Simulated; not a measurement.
# The cost of calculations on SiPNH6O

SiPNH6O (SMILES OPN[SiH3]) has 10 atoms, and is taken here as neutral and with spin multiplicity 1. A run at the CCSD(T)/def2-TZVPP level (230 basis functions) took 2.4 min, on 2 threads of an Arm Neoverse V1. Every run below took under five minutes.

Neighbour distances include: P–O 1.66 Å, P–N 1.69 Å, Si–N 1.73 Å, P–H 1.42 Å. Single points, computed with an electronic-structure code. Each one ran with 2 threads of an Arm Neoverse V1.

| Method | Basis | Energy (hartree) | Correlation energy (hartree) | HOMO–LUMO gap (eV) | Dipole (D) | Wall time | Notes |
| --- | --- | --- | --- | --- | --- | --- | --- |
| BLYP-D4 | def2-TZVPP (230 functions) | −764.52822 | – | 4.89 | – | 3.0 s |  |
| revPBE-D4 | def2-TZVPP (230 functions) | −764.40328 | – | 4.95 | – | 3.1 s |  |
| B97M-V | def2-TZVPP (230 functions) | −764.35644 | – | 5.38 | – | 15 s |  |
| r²SCAN-D4 | def2-TZVPP (230 functions) | −764.43234 | – | 5.49 | 0.78 | 7.5 s | also forces |
| HSE06-D4 | def2-TZVPP (230 functions) | −764.13974 | – | 6.20 | – | 4.7 s |  |
| LC-ωPBE | def2-TZVPP (230 functions) | −764.28526 | – | 11.85 | – | 3.8 s |  |
| PBE0-D4 | def2-TZVPP (230 functions) | −764.16021 | – | 6.98 | – | 4.4 s |  |
| B2PLYP | def2-TZVPP (230 functions) | −764.21630 | – | – | – | 8.5 s | 12 frozen orbitals |
| MP2 | def2-QZVPP (434 functions) | −763.42551 | −0.78945 | – | – | 30 s | 12 frozen orbitals |
| RPA@PBE | def2-TZVPP (230 functions) | −763.78140 | −1.23096 | – | – | 7.5 s | 12 frozen orbitals |
| CCSD(T) | def2-TZVPP (230 functions) | −763.41390 | −0.80436 | – | – | 2.4 min | 12 frozen orbitals |

With matching settings and hardware, B2PLYP/def2-TZVPP took about 2.8 times as long as BLYP-D4/def2-TZVPP, RPA@PBE/def2-TZVPP about 2.5 times and CCSD(T)/def2-TZVPP about 47 times. No ratio to BLYP-D4/def2-TZVPP is drawn for r²SCAN-D4/def2-TZVPP or MP2/def2-QZVPP, since the runs differ in settings.

The CCSD(T)/def2-TZVPP run was launched with `dft run in.yaml --threads 2 --pin off --events-out ev --progress --plain --max-ram 4352MiB`.

Each time is the wall time of a single run on a shared host, where other jobs can slow it. The program was a development build of December 2026, and later builds may differ in speed. Unless noted, its times include a search for a lower state from other starts. The results hold for the settings shown, and need not be converged.
